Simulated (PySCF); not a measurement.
# Timings for GeSi5H13O6F: r²SCAN and B3LYP

GeSi5H13O6F (SMILES [OH][GeH2][O][SiH](O[SiH3])O[SiH]([SiH3])O[SiH](O)F) has 26 atoms, and is taken here as neutral and with spin multiplicity 1. A run at the B3LYP/def2-SVP level (285 basis functions) took 57 s in PySCF, on 1 thread of an Intel Xeon Platinum 8488C (Sapphire Rapids). Every run below took under five minutes.

Neighbour distances include: Ge–O 1.72 to 1.77 Å, Si–Si 2.30 Å, Si–F 1.63 Å, Si–O 1.60 to 1.64 Å. Single points, computed with PySCF 2.14.0 (with in-house routines). Settings: density fitting. Each run used 1 thread of an Intel Xeon Platinum 8488C (Sapphire Rapids).
- r²SCAN (cc-pVDZ, 280 functions): 2.3 min; energy −4083.46549 hartree, HOMO–LUMO gap 6.10 eV, dipole 1.85 D
- B3LYP (def2-SVP, 285 functions): 57 s; energy −4082.91449 hartree, HOMO–LUMO gap 7.37 eV, dipole 2.02 D

No ratio is drawn from the two times, since the runs differ in settings.

Times are wall-clock times, each measured once on a shared host, where other jobs can slow it. Results belong to these settings; their convergence is not shown here.
